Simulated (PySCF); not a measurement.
# C2H10OSSi2 at 5 levels of theory: results, times and hardware

C2H10OSSi2 (SMILES CCO[SiH2]S[SiH3]) has 16 atoms, and is taken here as neutral and with spin multiplicity 1. An NMR calculation at the B3LYP/pcSseg-1 level (173 basis functions) finished in 19 s in PySCF, on 1 thread of an Arm Neoverse V1.

Neighbour distances include: Si–S 2.15 to 2.16 Å, Si–O 1.66 Å, C–O 1.41 Å, C–C 1.51 Å. NMR calculations, run with PySCF 2.14.0 (with in-house routines). Settings: pcSseg-1 (173 functions); density fitting. Each one ran with 1 thread of an Arm Neoverse V1.

| Method | Mean C shielding (ppm) | Mean H shielding (ppm) | HOMO–LUMO gap (eV) | Wall time |
| --- | --- | --- | --- | --- |
| KT2 | 143.6 | 27.52 | 5.51 | 30 s |
| KT3 | 142.7 | 27.78 | 5.66 | 30 s |
| B3LYP | 139.6 | 27.85 | 7.18 | 19 s |
| PBE0 | 145.8 | 27.71 | 7.62 | 19 s |
| mPW1PW91 | 144.8 | 27.78 | 7.66 | 19 s |

At the same numerical settings on the same kind of machine, PBE0 took about 0.64 times as long as KT2. A ratio under one can come from fewer iterations or a quieter host.

Times are wall-clock times, each measured once on a shared host, where other jobs can slow it. The results hold for the settings shown, and need not be converged.
